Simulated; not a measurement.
The cost of calculations on GeH2Cl2

GeH2Cl2 has 5 atoms, and is taken here as neutral and with spin multiplicity 1. A run at the CCSD(T)/def2-TZVPP level (160 basis functions) took 44 s, on 2 threads of an AMD EPYC 7R43 (Zen 3).

Neighbour distances: Ge–Cl 2.19 to 2.59 Å, Ge–H 1.72 Å, Cl–H 1.47 Å. The geometry comes from a search for a transition state. Single points, run with an electronic-structure code. Each one ran with 2 threads of an AMD EPYC 7R43 (Zen 3).

Method     Basis                       Energy (hartree)  Correlation energy (hartree)  HOMO–LUMO gap (eV)  Wall time  Notes
LDA        def2-TZVPP (160 functions)  −2992.50984       –                             –                   1.4 s
PBE-D4     def2-TZVPP (160 functions)  −2997.96836       –                             –                   2.2 s
B97M-V     def2-TZVPP (160 functions)  −2998.01901       –                             –                   8.0 s
r²SCAN-D4  def2-TZVPP (160 functions)  −2998.58007       –                             –                   4.0 s
HF         STO-3G (38 functions)       −2962.02088       –                             –                   0.35 s
B3LYP-D4   def2-TZVPP (160 functions)  −2998.73612       –                             –                   3.0 s
PBE0-D4    def2-TZVPP (160 functions)  −2998.08628       –                             5.54                3.1 s
ωB97M-V    def2-TZVPP (160 functions)  −2998.47829       –                             –                   9.5 s
B2PLYP     def2-TZVPP (160 functions)  −2998.01435       –                             –                   6.5 s      19 frozen orbitals
MP2        def2-QZVPP (289 functions)  −2996.57036       −0.95523                      –                   19 s       19 frozen orbitals
RPA@PBE    def2-TZVPP (160 functions)  −2996.54272       −1.05040                      –                   4.0 s      19 frozen orbitals
CCSD(T)    def2-TZVPP (160 functions)  −2996.26124       −0.71398                      –                   44 s       19 frozen orbitals

With matching settings and hardware, B2PLYP/def2-TZVPP took about 3.0 times as long as PBE-D4/def2-TZVPP, RPA@PBE/def2-TZVPP about 1.8 times and CCSD(T)/def2-TZVPP about 20 times. No ratio to PBE-D4/def2-TZVPP is drawn for MP2/def2-QZVPP, since the runs differ in settings.

The CCSD(T)/def2-TZVPP run was launched with:
    dft run in.yaml --threads 2 --pin off --events-out ev --progress --plain --max-ram 4352MiB

Times are wall-clock times, each measured once on a shared host, where other jobs can slow it. The program was a development build of December 2026, and later builds may differ in speed. Unless noted, its times include a search for a lower state from other starts. The results hold for the settings shown, and need not be converged.
